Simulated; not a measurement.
# How long does CCSD(T) take for C4H7F3N2?

C4H7F3N2 (SMILES C=NNCCC(F)(F)F) has 16 atoms, and is taken here as neutral and with spin multiplicity 1. A run at the CCSD(T)/def2-SVP level (161 basis functions) finished in 93 s, on 4 threads of an Arm Neoverse V1. Every run below took under five minutes.

Neighbour distances include: C–F 1.34 to 1.35 Å, N–N 1.35 Å, C–N 1.28 to 1.45 Å, C–C 1.51 to 1.54 Å. Single points, run with an electronic-structure code. Each one ran with 4 threads of an Arm Neoverse V1.
- MP2 (def2-TZVPP, 377 functions; 9 frozen orbitals): 16 s; energy −564.77276 hartree, correlation energy −1.81427 hartree
- CCSD(T) (def2-SVP, 161 functions; 9 frozen orbitals): 93 s; energy −563.80995 hartree, correlation energy −1.52311 hartree

No ratio is drawn from the two times, since the runs differ in settings.

Another geometry was used too. Neighbour distances include: C–F 1.34 Å, N–N 1.34 Å, C–N 1.26 to 1.44 Å, C–C 1.51 to 1.54 Å. Single point, run with an electronic-structure code. Settings: def2-SVP (161 functions); no search from other starts. r²SCAN-D4 took 2.2 s on 4 threads of an Arm Neoverse V1. Result: energy −564.93785 hartree.

The CCSD(T)/def2-SVP run was launched with `dft run input.yaml --threads 4 --pin off --max-ram 7830MiB --events-out events.jsonl --progress --plain --runs-dir runs`.

Each time is the wall time of a single run on a host shared with other jobs, which makes it rough. The program was a development build of December 2026, and later builds may differ in speed. Unless noted, its times include a search for a lower state from other starts. Results belong to these settings; their convergence is not shown here.
